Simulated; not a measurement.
CH8Ge at 2 levels of theory: results, times and hardware

CH8Ge has 10 atoms, and is taken here as neutral and with spin multiplicity 1. A geometry optimisation at the r²SCANh/def2-SVP level (86 basis functions) needed 58 s, on 2 threads of an Arm Neoverse V1. Every run below took under a minute.

Neighbour distances at the start: Ge–C 1.96 Å, Ge–H 1.53 to 1.54 Å, C–H 1.10 Å, H–H 0.72 Å. No bond of normal length joins CH6Ge and H2, which come within 2.14 Å. Geometry optimisation, computed with an electronic-structure code. Settings: def2-SVP (86 functions). r²SCANh took 58 s on 2 threads of an Arm Neoverse V1. Result: energy −2119.54008 hartree, dipole 0.74 D.

Neighbour distances at the start: Ge–C 1.96 Å, Ge–H 1.54 Å, C–H 1.09 Å, H–H 0.71 Å. No bond of normal length joins CH6Ge and H2, which come within 2.11 Å. Geometry optimisation, computed with an electronic-structure code. Settings: def2-SVP (86 functions). HF took 54 s on 1 thread of an Arm Neoverse N1. Result: energy −2117.55759 hartree, dipole 0.67 D.

The r²SCANh run was launched with:
    dft run input.yaml --threads 2 --pin off --max-ram 3072MiB --backend cpu --events-out ev --progress --plain --runs-dir out

Each time is the wall time of a single run on a host shared with other jobs, which makes it rough. The times of the program are those of a development build of December 2026. Unless noted, its times include a search for a lower state from other starts. The results hold for the settings shown, and need not be converged.
